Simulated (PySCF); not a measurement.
# How long does PBE0 take for C4H12GeN2?

C4H12GeN2 (SMILES CN=CC[N](C)[GeH3]) has 19 atoms, and is taken here as neutral and with spin multiplicity 1. An NMR calculation at the PBE0/pcSseg-1 level (203 basis functions) needed 35 s in PySCF, on 1 thread of an Arm Neoverse V2.

Neighbour distances include: Ge–N 1.85 Å, C–N 1.26 to 1.44 Å, C–C 1.51 Å, Ge–H 1.54 to 1.55 Å. NMR calculations, computed with PySCF 2.14.0 (with in-house routines). Settings: pcSseg-1 (203 functions); density fitting. Hardware for each run: 1 thread of an Arm Neoverse V2.

| Method | Mean C shielding (ppm) | Mean H shielding (ppm) | HOMO–LUMO gap (eV) | Wall time | Notes |
| --- | --- | --- | --- | --- | --- |
| PBE0 | 103.3 | 27.47 | 6.03 | 35 s | also field gradients and fields on a grid |
| ωB97X-D | 103.6 | 27.63 | 9.73 | 36 s |  |

No cost ratio is given, since the runs differ in settings.

Each time is the wall time of a single run on a host shared with other jobs, which makes it rough. Results belong to these settings; their convergence is not shown here.
